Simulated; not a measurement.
# Ga5Al: results and run times by method

Ga5Al has 6 atoms, and is taken here with a charge of −1 and with spin multiplicity 2. A run at the B3LYP-D4/def2-SVP level (178 basis functions) needed 12 s, on 4 threads of an Arm Neoverse V2, building on an earlier run. Every run below took under a minute.

Neighbour distances: Ga–Ga 2.55 to 2.62 Å, Ga–Al 2.55 to 2.57 Å. Single points, computed with an electronic-structure code. Settings: def2-SVP (178 functions); unrestricted; no search from other starts. Each one ran with 4 threads of an Arm Neoverse V2.

| Method | Energy (hartree) | Wall time | Notes |
| --- | --- | --- | --- |
| PBE-D4 | −9863.98487 | 5.5 s | started from an earlier run |
| B3LYP-D4 | −9865.80867 | 12 s | started from an earlier run |
| PBE0-D4 | −9864.16864 | 15 s |  |

No ratio to PBE-D4 is drawn for B3LYP-D4 or PBE0-D4, because of different settings or a start from an earlier run.

The B3LYP-D4 run was launched with `dft run in.yaml --threads 4 --pin off --events-out ev --progress --plain --max-ram 4787MiB`.

Times are wall-clock times, each measured once on a shared host, where other jobs can slow it. The times of the program are those of a development build of December 2026. Results belong to these settings; their convergence is not shown here.
